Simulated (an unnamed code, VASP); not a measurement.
# What G₀W₀+BSE@PBE cost for Ca2O2

The system is a sheet of composition Ca2O2. A run at the G₀W₀+BSE@PBE level (4 atoms, 14×14×1 k mesh) needed 62 min in VASP, with 4 MPI ranks on an Intel Xeon 6975P-C (Granite Rapids).

Cell: 4 atoms, edges of 3.335, 4.717 and 14.398 Å, angles of 90°, 90° and 45°. Single point, run with VASP 6.6.1. Settings: plane waves to 420 eV with PAW (Ca_sv_GW, O_GW); a 14×14×1 k mesh; no spin polarisation. G₀W₀+BSE@PBE (176 bands; screening to 80 eV; BSE over 4 filled and 1 empty bands; PRECFOCK = Fast in GW) took 62 min with 4 MPI ranks on an Intel Xeon 6975P-C (Granite Rapids). Result: gap 3.95 eV, lowest direct exciton 2.80 eV.

The 3.95 eV of G₀W₀+BSE@PBE is a quasiparticle gap; its starting point has 2.47 eV. The exciton of G₀W₀+BSE@PBE is to be compared with that run's direct quasiparticle gap of 3.95 eV. Of the 62 min for G₀W₀+BSE@PBE, the GW step itself took 53 min and the BSE step took 39 s.

Another structure of this composition, at the start: 4 atoms, edges of 4.313, 4.313 and 18.000 Å, angles of 90°, 90° and 120°. Relaxation of the atoms and part of the cell, computed with the unnamed code. Settings: plane waves to 420 eV with PAW; a 6×6×1 k mesh; no spin polarisation. PBE result: gap 2.82 eV.

Each step of the G₀W₀+BSE@PBE run was launched with `mpirun -np 4 vasp_std > vasp.out`.

Each time is the wall time of a single run on a host shared with other jobs, which makes it rough. Gaps are read on the k mesh, which can miss the band edges. The results hold for the settings shown, and need not be converged.
